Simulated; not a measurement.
# CH3F2Si at 2 levels of theory: results, times and hardware

CH3F2Si (SMILES C[Si-](F)F) has 7 atoms, and is taken here with a charge of −1 and with spin multiplicity 3, which need not be its ground state. A run at the PBE0/def2-TZVPD level (187 basis functions) finished in 32 s, on 2 threads of an Intel Xeon Platinum 8488C (Sapphire Rapids). Every run below took under a minute.

Neighbour distances: Si–F 1.73 Å, Si–C 1.95 Å, C–H 1.10 Å. Single point, run with an electronic-structure code. Settings: def2-TZVPD (187 functions); unrestricted. PBE0 took 32 s on 2 threads of an Intel Xeon Platinum 8488C (Sapphire Rapids). Result: energy −528.87150 hartree.

Another geometry was used too. Neighbour distances: Si–F 1.71 Å, Si–C 1.93 Å, C–H 1.10 Å. Single point, computed with an electronic-structure code. Settings: def2-SVPD (114 functions); unrestricted; no search from other starts. r²SCAN-D4 took 2.4 s on 2 threads of an Intel Xeon Platinum 8488C (Sapphire Rapids). Result: energy −528.71686 hartree.

The highest filled level lies above zero in at least one run, where the extra charge is then held only by the finite basis.

The PBE0/def2-TZVPD run was launched with `dft run input.yaml --threads 2 --pin off --max-ram 4350MiB --events-out events.jsonl --progress --plain --runs-dir runs`.

Each time is the wall time of a single run on a host shared with other jobs, which makes it rough. The program was a development build of December 2026, and later builds may differ in speed. Unless noted, its times include a search for a lower state from other starts. The results hold for the settings shown, and need not be converged.
